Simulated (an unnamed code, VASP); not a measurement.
# How long does r²SCAN take for Li3SbP2O8?

The system is a periodic cell of composition Li3SbP2O8. A run at the r²SCAN level (28 atoms, 5×4×3 k mesh) finished in 3.4 min in the unnamed code, on 1 thread of an Arm Neoverse V1.

Cell: 28 atoms, space group P2_1/m, edges of 4.768, 6.468 and 10.592 Å, angles of 90°, 91.5° and 90°, 11.66 Å³ per atom. Single points with forces, stress, populations and field gradients, computed with the unnamed code. Settings: a 5×4×3 k mesh; no spin polarisation. Each one ran with 1 thread of an Arm Neoverse V1.
- PBE (plane waves to 420 eV with PAW): 1.8 min; gap 3.29 eV, pressure 0.8 GPa, largest force 0.261 eV/Å
- r²SCAN (plane waves to 500 eV with PAW): 3.4 min; gap 3.62 eV, pressure −4.1 GPa, largest force 0.734 eV/Å

No ratio is drawn from the two times, since the runs differ in settings.

The cell is the same as above. Single point with forces, stress and field gradients, computed with VASP 6.6.1. Settings: plane waves to 720 eV with PAW (Li_sv, O, P, Sb); a 5×4×3 k mesh; no spin polarisation. r²SCAN result: gap 3.59 eV, pressure −5.3 GPa, largest force 0.837 eV/Å.

The forces show that the atoms are well away from equilibrium.

The r²SCAN (unnamed code) run was launched with `dft run input.yaml --threads 1 --pin off --max-ram 2560MiB --backend cpu --events-out ev --progress --plain --runs-dir out`.

Each time is the wall time of a single run on a shared host, where other jobs can slow it. The unnamed code was a development build of December 2026, and later builds may differ in speed. Gaps are read on the k mesh, which can miss the band edges. The results hold for the settings shown, and need not be converged.
